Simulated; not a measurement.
# Timings for AlSiHF6: PBE, CCSD(T) and more

AlSiHF6 has 9 atoms, and is taken here as neutral and with spin multiplicity 1. A run at the CCSD(T)/def2-TZVPP level (284 basis functions) finished in 5.5 s, on one NVIDIA H100 GPU and 4 threads of an AMD EPYC 7R13 (Zen 3). Every run below took under a minute.

Neighbour distances include: Al–Si 2.70 Å, Si–F 1.57 to 1.81 Å, Al–F 1.63 to 1.78 Å, Si–H 1.67 Å. The geometry comes from a search for a transition state. Single points, run with an electronic-structure code.

| Method | Basis | Energy (hartree) | Correlation energy (hartree) | HOMO–LUMO gap (eV) | Wall time | Hardware | Notes |
| --- | --- | --- | --- | --- | --- | --- | --- |
| BLYP-D4 | def2-TZVPP (284 functions) | −1132.27336 | – | – | 4.1 s | 4 threads, AMD EPYC 7R13 (Zen 3) |  |
| PBE-D4 | def2-TZVPP (284 functions) | −1131.44638 | – | – | 3.9 s | 4 threads, AMD EPYC 7R13 (Zen 3) |  |
| B97M-V | def2-TZVPP (284 functions) | −1131.95453 | – | – | 11 s | 4 threads, AMD EPYC 7R13 (Zen 3) |  |
| r²SCAN-D4 | def2-TZVPP (284 functions) | −1132.01585 | – | – | 8.1 s | 4 threads, AMD EPYC 7R13 (Zen 3) |  |
| HF | STO-3G (49 functions) | −1113.59723 | – | – | 0.20 s | 4 threads, AMD EPYC 7R13 (Zen 3) |  |
| B3LYP-D4 | def2-TZVPP (284 functions) | −1132.34992 | – | – | 5.5 s | 4 threads, AMD EPYC 7R13 (Zen 3) |  |
| PBE0-D4 | def2-TZVPP (284 functions) | −1131.49436 | – | 9.76 | 7.0 s | 4 threads, AMD EPYC 7R13 (Zen 3) |  |
| ωB97M-V | def2-TZVPP (284 functions) | −1132.13571 | – | – | 10 s | 4 threads, AMD EPYC 7R13 (Zen 3) |  |
| B2PLYP | def2-TZVPP (284 functions) | −1131.76587 | – | – | 7.0 s | 4 threads, AMD EPYC 7R13 (Zen 3) | 16 frozen orbitals |
| MP2 | def2-QZVPP (512 functions) | −1130.70238 | −1.86568 | – | 2.5 s | 1 × NVIDIA H100 + 4 threads, AMD EPYC 7R13 (Zen 3) | 16 frozen orbitals |
| RPA@PBE | def2-TZVPP (284 functions) | −1131.21704 | −2.53852 | – | 9.0 s | 4 threads, AMD EPYC 7R13 (Zen 3) | 16 frozen orbitals |
| CCSD(T) | def2-TZVPP (284 functions) | −1130.54355 | −1.75464 | – | 5.5 s | 1 × NVIDIA H100 + 4 threads, AMD EPYC 7R13 (Zen 3) | 16 frozen orbitals |

No ratio to PBE-D4/def2-TZVPP is drawn for the higher levels, because of different hardware or settings or possibly different loads on the hosts. A busy host probably lengthened several of these runs.

Neighbour distances at the start: Al–Si 2.72 Å, Si–F 1.57 to 1.72 Å, Al–F 1.63 to 1.84 Å, Al–H 1.67 Å. Geometry optimisation, computed with an electronic-structure code. Settings: def2-TZVP (266 functions). PBE0-D4 took 42 s on one NVIDIA H100 GPU and 4 threads of an AMD EPYC 7R13 (Zen 3). Result: energy −1131.50446 hartree, dipole 3.30 D.

The CCSD(T)/def2-TZVPP run was launched with `dft run in.yaml --threads 4 --pin off --events-out ev --progress --plain --max-ram 46080MiB --backend cuda --devices 0, --max-vram 37GiB`.

Each time is the wall time of a single run on a shared host, where other jobs can slow it. Other jobs may have used the GPU too. The times of the program are those of a development build of December 2026. Unless noted, its times include a search for a lower state from other starts. Results belong to these settings; their convergence is not shown here.
